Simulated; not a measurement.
# C2H6BFGe at 2 levels of theory: results, times and hardware

C2H6BFGe (SMILES C[CH]1[GeH2][B]1F) has 11 atoms, and is taken here as neutral and with spin multiplicity 3, which need not be its ground state. A run at the PBE0-DH/def2-TZVPD level (259 basis functions) took 54 s, on 4 threads of an AMD EPYC 9R45 (Zen 5).

Neighbour distances include: Ge–C 2.20 Å, B–Ge 1.98 Å, B–F 1.32 Å, C–C 1.51 Å. Single point with forces, computed with an electronic-structure code. Settings: def2-TZVPD (259 functions); unrestricted. PBE0-DH (13 frozen orbitals) took 54 s on 4 threads of an AMD EPYC 9R45 (Zen 5). Result: energy −2280.88761 hartree.

Another geometry was used too. Neighbour distances include: Ge–C 2.09 Å, B–Ge 2.10 Å, B–F 0.94 Å, C–C 1.61 Å. The geometry need not be a minimum. Single point with forces, computed with an electronic-structure code. Settings: pcseg-2 (247 functions); unrestricted. ωB97 took 4.1 s on 4 threads of an AMD EPYC 9R45 (Zen 5). Result: energy −2281.21166 hartree, dipole 2.17 D.

The PBE0-DH/def2-TZVPD run was launched with `dft run in.yaml --threads 4 --pin off --events-out ev --progress --plain --max-ram 10444MiB`.

Times are wall-clock times, each measured once on a host shared with other jobs, which makes it rough. The times of the program are those of a development build of December 2026. Unless noted, its times include a search for a lower state from other starts. The results hold for the settings shown, and need not be converged.
